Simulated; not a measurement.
# Timings for C5H9F: PBE0 and B2PLYP

C5H9F has 15 atoms, and is taken here with a charge of −1 and with spin multiplicity 2. A run at the B2PLYP/6-31G* level (102 basis functions) finished in 2.7 s, on 4 threads of an Arm Neoverse V1.

Neighbour distances: C–F 1.41 Å, C–C 1.53 to 1.56 Å, C–H 1.09 to 1.10 Å. Single point, computed with an electronic-structure code. Settings: def2-SVPD (195 functions); unrestricted; no search from other starts. PBE0 took 17 s on 2 threads of an Intel Xeon at 2.5 GHz (Skylake/Cascade Lake). Result: energy −295.20004 hartree.

Another geometry was used too. Neighbour distances: C–F 1.29 Å, C–C 1.39 to 1.42 Å, C–H 1.00 to 1.01 Å. The geometry need not be a minimum. Single point, run with an electronic-structure code. Settings: 6-31G* (102 functions); unrestricted; no search from other starts. B2PLYP (6 frozen orbitals) took 2.7 s on 4 threads of an Arm Neoverse V1. Result: energy −295.15251 hartree.

The B2PLYP/6-31G* run was launched with `dft run in.yaml --threads 4 --pin off --events-out ev --progress --plain --max-ram 11315MiB`.

Times are wall-clock times, each measured once on a shared host, where other jobs can slow it. The program was a development build of December 2026, and later builds may differ in speed. Results belong to these settings; their convergence is not shown here.
